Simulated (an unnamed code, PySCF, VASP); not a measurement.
# H2 at 9 levels of theory: results, times and hardware

The system is H2 in a periodic box.

Starting cell: 2 atoms, edges of 11.000, 11.500 and 12.000 Å, angles of 90°. Relaxations of the atoms, computed with the unnamed code. Settings: a 1×1×1 k mesh; no spin polarisation. Hardware for each run: 8 threads of an Intel Xeon Platinum 8488C (Sapphire Rapids).

| Method | Basis | Gap (eV) | Wall time |
| --- | --- | --- | --- |
| LDA | PAW, 420 eV | 10.03 | 1.5 s |
| r²SCAN | PAW, 500 eV | 10.92 | 14 s |
| HSE06 | PAW, 420 eV | 11.45 | 6.2 s |
| PBE0 | PAW, 420 eV | 11.91 | 6.5 s |

No ratio to LDA is drawn for r²SCAN, HSE06 or PBE0, because of different settings or possibly different numbers of steps. From LDA to HSE06 the gap goes from 10.03 to 11.45 eV.

Another structure of this composition: 2 atoms, edges of 10.000 Å, angles of 90°. Single points, run with PySCF 2.14.0. Settings: Gaussian basis 6-31g* (all-electron); a 1×1×1 k mesh; no spin polarisation; integrals read from an earlier run. Each one ran with 2 threads of an Intel Xeon 6975P-C (Granite Rapids).

| Method | Gap (eV) | Correlation energy (eV/atom) |
| --- | --- | --- |
| RPA@PBE | – | −0.560 |
| G₀W₀@PBE0 | 21.93 | – |

The 21.93 eV of G₀W₀@PBE0 is a quasiparticle gap; its starting point has 15.13 eV.

Another structure of this composition: 2 atoms, edges of 11.172, 11.672 and 12.172 Å, angles of 90°. Single points, computed with the unnamed code. Settings: a 1×1×1 k mesh; no spin polarisation. Each run used one NVIDIA H100 GPU and 2 threads of an AMD EPYC 7R13 (Zen 3).

| Method | Basis | Gap (eV) | Largest force (eV/Å) | Wall time | Notes |
| --- | --- | --- | --- | --- | --- |
| PBE | PAW, 420 eV | 10.19 | 0.013 | 1.5 s | also forces |
| r²SCAN | PAW, 500 eV | 10.87 | 0.331 | 2.0 s | also forces |
| HSE06-D3(BJ) | PAW, 420 eV | 11.42 | – | 2.6 s |  |

No ratio to PBE is drawn for r²SCAN or HSE06-D3(BJ), since the runs differ in settings. From PBE to HSE06-D3(BJ) the gap goes from 10.19 to 11.42 eV.

The cell is the same as just above. Single points with forces and stress, run with VASP 6.6.1. Settings: a 1×1×1 k mesh; no spin polarisation. Each one ran with 1 MPI rank on an AMD EPYC (Zen 5).

| Method | Basis | Gap (eV) | Largest force (eV/Å) |
| --- | --- | --- | --- |
| PBE-D3(BJ) | PAW (H), 400 eV | 10.17 | 0.001 |
| r²SCAN | PAW (H), 440 eV | 10.81 | 0.310 |
| HSE06-D3(BJ) | PAW (H), 400 eV | 11.32 | 0.192 |

From PBE-D3(BJ) to HSE06-D3(BJ) the gap goes from 10.17 to 11.32 eV.

The G₀W₀@PBE0 run was launched with `OMP_NUM_THREADS=2 python -u run.py > log`.

Each time is the wall time of a single run on a shared host, where other jobs can slow it. Other jobs may have used the GPU too. The unnamed code was a development build of December 2026, and later builds may differ in speed. Gaps lie between the cell's highest filled and lowest empty level on the k mesh. The results hold for the settings shown, and need not be converged.
